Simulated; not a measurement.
Timings for CN2O2: PBE, MP2 and more

CN2O2 (SMILES N#N.O=C=O) has 5 atoms, and is taken here as neutral and with spin multiplicity 1. A geometry optimisation at the MP2/def2-TZVPP level (155 basis functions) took 34 s, on 2 threads of an Intel Xeon Platinum 8259CL (Cascade Lake). Every run below took under five minutes.

Neighbour distances at the start: N–N 1.11 Å, C–O 1.17 Å. No bond of normal length joins N2 and CO2, which come within 3.10 Å. Geometry optimisations, run with an electronic-structure code.

Method     Basis                       Energy (hartree)  Dipole (D)  Wall time  Hardware                                                Notes
PBE-D4     def2-SVP (70 functions)     −297.58138        0.16        8.2 s      2 threads, Intel Xeon Platinum 8259CL (Cascade Lake)
r²SCAN-D4  def2-TZVPP (155 functions)  −298.09341        0.14        12 s       4 threads, AMD EPYC 9R45 (Zen 5)
HF         6-31G* (75 functions)       −296.57888        0.11        29 s       2 threads, Intel Xeon Platinum 8259CL (Cascade Lake)
B3LYP-D4   def2-TZVPP (155 functions)  −298.24686        0.14        12 s       4 threads, AMD EPYC 9R45 (Zen 5)
PBE0-D4    def2-TZVPP (155 functions)  −297.91550        0.13        49 s       2 threads, Intel Xeon Platinum 8259CL (Cascade Lake)
B2PLYP     def2-TZVPP (155 functions)  −298.05495        –           66 s       4 threads, Intel Xeon Platinum 8488C (Sapphire Rapids)  5 frozen orbitals

No ratio to PBE-D4/def2-SVP is drawn for the higher levels, since the runs differ in hardware or settings.

Neighbour distances at the start: N–N 1.09 Å, C–O 1.16 Å. No bond of normal length joins N2 and CO2, which come within 3.19 Å. Geometry optimisation, computed with an electronic-structure code. Settings: def2-TZVPP (155 functions). MP2 (5 frozen orbitals) took 34 s on 2 threads of an Intel Xeon Platinum 8259CL (Cascade Lake). Result: energy −297.67723 hartree, correlation energy −0.97865 hartree.

The MP2/def2-TZVPP run was launched with:
    dft run input.yaml --threads 2 --pin off --max-ram 5120MiB --backend cpu --events-out ev --progress --plain --runs-dir out

Times are wall-clock times, each measured once on a host shared with other jobs, which makes it rough. The program was a development build of December 2026, and later builds may differ in speed. Unless noted, its times include a search for a lower state from other starts. Results belong to these settings; their convergence is not shown here.
